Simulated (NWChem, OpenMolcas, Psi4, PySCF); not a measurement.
# Timings for SiH2Cl2: PBE, CCSD(T) and more

SiH2Cl2 (SMILES Cl[SiH2]Cl) has 5 atoms, and is taken here as neutral and with spin multiplicity 3, which need not be its ground state. A run at the CCSD(T)/6-311+G** level (102 basis functions) needed 6.1 min in PySCF, on 1 thread of an Arm Neoverse V1.

Neighbour distances: Si–Cl 2.04 Å, Si–H 1.48 Å. Single points, computed with PySCF 2.14.0. Settings: unrestricted. Each one ran with 1 thread of an Arm Neoverse V1.

| Method | Basis | Energy (hartree) | Correlation energy (hartree) | Dipole (D) | Wall time | Notes |
| --- | --- | --- | --- | --- | --- | --- |
| PBE | STO-3G (29 functions) | −1196.93371 | – | 2.29 | 10 s |  |
| SVWN5 | STO-3G (29 functions) | −1193.24869 | – | 2.45 | 6.9 s |  |
| r²SCAN | STO-3G (29 functions) | −1197.46294 | – | 2.43 | 19 s |  |
| HF | STO-3G (29 functions) | −1195.65428 | – | 2.64 | 0.97 s |  |
| B3LYP | STO-3G (29 functions) | −1197.48508 | – | 2.36 | 8.4 s |  |
| M06-2X | STO-3G (29 functions) | −1197.52389 | – | 2.53 | 16 s |  |
| PBE0 | STO-3G (29 functions) | −1197.10497 | – | 2.50 | 7.8 s |  |
| B2PLYP | STO-3G (29 functions) | −1196.99688 | – | – | 9.9 s | 15 frozen orbitals |
| MP2 | STO-3G (29 functions) | −1195.70705 | −0.05277 | – | 0.91 s | 15 frozen orbitals |
| CISD | STO-3G (29 functions) | −1195.73719 | −0.08291 | – | 1.1 s | 15 frozen orbitals |
| CCSD(T) | STO-3G (29 functions) | −1195.74776 | −0.09348 | – | 1.2 s | 15 frozen orbitals |
| CCSD(T) | 6-311+G** (102 functions) | −1209.35024 | −0.45421 | – | 6.1 min | 15 frozen orbitals |
| CCSDT | STO-3G (29 functions) | −1195.74991 | −0.09563 | – | 5.1 s | 15 frozen orbitals |

On like hardware and at like settings, PBE0/STO-3G took about 0.77 times as long as PBE/STO-3G, B2PLYP/STO-3G about as long and CCSDT/STO-3G about 0.50 times. A ratio under one can come from fewer iterations or a quieter host. No ratio to PBE/STO-3G is drawn for some of the others, because of different settings or a very short run. CCSDT/STO-3G lies 2.15 millihartree below CCSD(T)/STO-3G.

The geometry is the same as above. Single points, run with Psi4 1.11. Settings: unrestricted.

| Method | Basis | Energy (hartree) | Correlation energy (hartree) | Dipole (D) | Hardware | Notes |
| --- | --- | --- | --- | --- | --- | --- |
| PBE | 6-311+G** (102 functions) | −1210.44246 | – | 0.39 | 1 thread, Intel Xeon Platinum 8375C (Ice Lake) | also forces |
| r²SCAN | 6-311+G** (102 functions) | −1210.86887 | – | 0.21 | 1 thread, Intel Xeon Platinum 8375C (Ice Lake) | also forces |
| HF | 6-311+G** (102 functions) | −1208.90102 | – | 0.04 | 1 thread, Intel Xeon Platinum 8375C (Ice Lake) | also forces |
| B3LYP | 6-31G* (61 functions) | −1210.91324 | – | 1.09 | 1 thread, Intel Xeon Platinum 8375C (Ice Lake) | Cartesian functions; also forces |
| DSD-PBEP86 | 6-311+G** (102 functions) | −1209.95007 | – | – | 1 thread, Intel Xeon 6975P-C (Granite Rapids) | 15 frozen orbitals; density fitting for correlation |
| MP2 | 6-311+G** (102 functions) | −1209.29006 | −0.38904 | – | 1 thread, Intel Xeon Platinum 8375C (Ice Lake) | 15 frozen orbitals |
| MP3 | 6-311+G** (102 functions) | −1209.32185 | −0.42084 | – | 1 thread, Intel Xeon 6975P-C (Granite Rapids) | 15 frozen orbitals |
| CCSD | 6-311+G** (102 functions) | −1209.32960 | −0.42859 | – | 1 thread, Intel Xeon Platinum 8259CL (Cascade Lake) | 15 frozen orbitals |

No ratio to PBE/6-311+G** is drawn for the higher levels, since the runs differ in hardware or settings. MP2/6-311+G** gives 91 % of the correlation energy of CCSD/6-311+G**. The T1 diagnostic reaches 0.052, so coupled cluster is less dependable here than usual.

The geometry is the same as above. Single points, computed with OpenMolcas 26.06. Settings: 6-311+G** (102 functions); unrestricted. Each one ran with 1 thread of an Intel Xeon Platinum 8488C (Sapphire Rapids).

| Method | Energy (hartree) | Dipole (D) |
| --- | --- | --- |
| PBE | −1210.44246 | 0.39 |
| r²SCAN | −1210.86906 | 0.22 |
| HF | −1208.89603 | 0.45 |
| PBE0 | −1210.52430 | 0.55 |

The geometry is the same as above. Single points, run with NWChem 7.3.0. Settings: 6-311+G** (102 functions); unrestricted.

| Method | Energy (hartree) | Correlation energy (hartree) | Dipole (D) | Hardware | Notes |
| --- | --- | --- | --- | --- | --- |
| revPBE | −1210.72285 | – | 0.41 | 1 thread, Intel Xeon 6975P-C (Granite Rapids) |  |
| r²SCAN | −1210.85323 | – | – | 1 thread, Intel Xeon 6975P-C (Granite Rapids) |  |
| PBE0 | −1210.52430 | – | 0.55 | 1 thread, Intel Xeon 6975P-C (Granite Rapids) |  |
| B2PLYP | −1210.51608 | – | – | 1 thread, Intel Xeon Platinum 8259CL (Cascade Lake) | 15 frozen orbitals |
| MP2 | −1209.29052 | −0.36462 | – | 1 thread, Intel Xeon Platinum 8259CL (Cascade Lake) | 15 frozen orbitals |

The CCSD(T)/6-311+G** run was launched with `OMP_NUM_THREADS=1 python input.py`.

Each time is the wall time of a single run on a shared host, where other jobs can slow it. The results hold for the settings shown, and need not be converged.
